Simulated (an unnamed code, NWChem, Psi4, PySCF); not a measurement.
# C2H6 at 20 levels of theory: results, times and hardware

C2H6 has 8 atoms, and is taken here as neutral and with spin multiplicity 1. A run at the CCSDT(Q)/cc-pVTZ level (144 basis functions) needed 57 s in the unnamed code, on one NVIDIA H100 GPU and 2 threads of an AMD EPYC 7R13 (Zen 3).

Neighbour distances: C–C 1.52 Å, C–H 1.09 Å. Single points, computed with the unnamed code.

| Method | Basis | Energy (hartree) | Correlation energy (hartree) | HOMO–LUMO gap (eV) | Wall time | Hardware | Notes |
| --- | --- | --- | --- | --- | --- | --- | --- |
| LDA | cc-pVTZ (144 functions) | −79.06567 | – | – | 6.5 s | 1 × NVIDIA H100 + 2 threads, AMD EPYC 7R13 (Zen 3) |  |
| PBE | cc-pVTZ (144 functions) | −79.73071 | – | 8.76 | 4.7 s | 1 × NVIDIA H100 + 2 threads, AMD EPYC 7R13 (Zen 3) |  |
| B97M-V | cc-pVTZ (144 functions) | −79.85431 | – | – | 9.5 s | 1 × NVIDIA H100 + 2 threads, AMD EPYC 7R13 (Zen 3) |  |
| r²SCAN | cc-pVDZ (58 functions) | −79.76901 | – | – | 1.3 s | 1 thread, AMD EPYC 7R13 (Zen 3) |  |
| HF | cc-pVTZ (144 functions) | −79.25974 | – | – | 1.1 s | 1 thread, AMD EPYC 7R13 (Zen 3) | unrestricted |
| B3LYP | cc-pVTZ (144 functions) | −79.86431 | – | – | 6.5 s | 1 × NVIDIA H100 + 2 threads, AMD EPYC 7R13 (Zen 3) |  |
| HSE06 | cc-pVTZ (144 functions) | −79.74442 | – | – | 3.4 s | 1 × NVIDIA H100 + 2 threads, AMD EPYC 7R13 (Zen 3) |  |
| r²SCANh | cc-pVTZ (144 functions) | −79.79677 | – | – | 4.7 s | 1 × NVIDIA H100 + 2 threads, AMD EPYC 7R13 (Zen 3) |  |
| B2PLYP | cc-pVTZ (144 functions) | −79.77171 | – | – | 6.5 s | 1 × NVIDIA H100 + 2 threads, AMD EPYC 7R13 (Zen 3) | 2 frozen orbitals |
| RPA@PBE | cc-pVTZ (144 functions) | −79.89090 | −0.64860 | – | 8.5 s | 1 × NVIDIA H100 + 2 threads, AMD EPYC 7R13 (Zen 3) | 2 frozen orbitals |
| SC-NEVPT2(8,8) | cc-pVTZ (144 functions) | −79.61733 | – | – | 10 s | 1 × NVIDIA H100 + 2 threads, AMD EPYC 7R13 (Zen 3) | frozen core |
| CCSD(T) | cc-pVTZ (144 functions) | −79.67443 | −0.41469 | – | 3.5 s | 1 × NVIDIA H100 + 2 threads, AMD EPYC 7R13 (Zen 3) | 2 frozen orbitals |
| CCSD(T) | cc-pVQZ (290 functions) | −79.69870 | −0.43373 | – | 8.0 s | 1 × NVIDIA H100 + 2 threads, AMD EPYC 7R13 (Zen 3) | 2 frozen orbitals |
| BCCD(T) | cc-pVTZ (144 functions) | −79.67449 | −0.41476 | – | 4.9 s | 1 × NVIDIA H100 + 2 threads, AMD EPYC 7R13 (Zen 3) | 2 frozen orbitals |
| CCSDT(Q) | cc-pVTZ (144 functions) | −79.67540 | −0.41566 | – | 57 s | 1 × NVIDIA H100 + 2 threads, AMD EPYC 7R13 (Zen 3) | 2 frozen orbitals |
| CCSDTQ | 6-31G* (42 functions) | −79.53524 | −0.30670 | – | 38 s | 1 × NVIDIA H100 + 2 threads, AMD EPYC 7R13 (Zen 3) | 2 frozen orbitals |
| full CI | STO-3G (16 functions) | −78.45191 | – | – | 14 s | 1 thread, AMD EPYC 7R13 (Zen 3) | 2 frozen orbitals |

No ratio to PBE/cc-pVTZ is drawn for the higher levels, because of different hardware or settings or a GPU on a shared host. CCSDT(Q)/cc-pVTZ lies 0.97 millihartree below CCSD(T)/cc-pVTZ. A busy host probably lengthened several of these runs.

Neighbour distances: C–C 1.52 Å, C–H 1.09 Å. Single points, run with Psi4 1.11. Settings: def2-SVPD (88 functions).

| Method | Energy (hartree) | Correlation energy (hartree) | HOMO–LUMO gap (eV) | Notes |
| --- | --- | --- | --- | --- |
| PBE | −79.64665 | – | 8.37 | also forces |
| r²SCAN | −79.71201 | – | 9.62 | also forces |
| HF | −79.17698 | – | 16.06 | also forces |
| ωB97M-V | −79.70397 | – | 13.83 |  |
| DSD-PBEP86 | −79.58420 | – | – | 2 frozen orbitals |
| MP2 | −79.49196 | −0.31498 | – | 2 frozen orbitals |
| MP3 | −79.52388 | −0.34690 | – | 2 frozen orbitals |
| CCSD(T) | −79.53780 | −0.36083 | – | 2 frozen orbitals |

MP2 gives 87 % of the correlation energy of CCSD(T).

Another geometry was used too. Neighbour distances: C–C 1.52 Å, C–H 1.10 Å. NMR calculations, computed with PySCF 2.14.0 (with in-house routines). Settings: pcSseg-2 (156 functions); density fitting. Each run used 1 thread of an Arm Neoverse V1.

| Method | Mean C shielding (ppm) | Mean H shielding (ppm) | HOMO–LUMO gap (eV) |
| --- | --- | --- | --- |
| PBE | 170.1 | 30.26 | 8.18 |
| B3LYP | 169.3 | 30.42 | 9.80 |

Neighbour distances: C–C 1.52 Å, C–H 1.09 Å. Single points, computed with NWChem 7.3.0. Settings: def2-SVPD (88 functions).

| Method | Energy (hartree) | Correlation energy (hartree) | HOMO–LUMO gap (eV) | Notes |
| --- | --- | --- | --- | --- |
| PBE | −79.64665 | – | 8.37 | also forces |
| r²SCAN | −79.71200 | – | 9.62 | also forces |
| HF | −79.17698 | – | 16.06 | also forces |
| B3LYP | −79.77698 | – | 9.99 | also forces |
| B2PLYP | −79.66980 | – | – | 2 frozen orbitals |
| MP2 | −79.49196 | −0.31498 | – | 2 frozen orbitals; also forces |
| CCSD(T) | −79.53780 | −0.36083 | – | 2 frozen orbitals |

MP2 gives 87 % of the correlation energy of CCSD(T).

The CCSDT(Q)/cc-pVTZ run was launched with `dft run in.yaml --threads 2 --pin off --events-out ev --progress --plain --max-ram 49920MiB --backend cuda --devices 0, --max-vram 37GiB`.

Times are wall-clock times, each measured once on a host shared with other jobs, which makes it rough. Other jobs may have used the GPU too. The unnamed code was a development build of December 2026, and later builds may differ in speed. Unless noted, its times include a search for a lower state from other starts. Results belong to these settings; their convergence is not shown here.
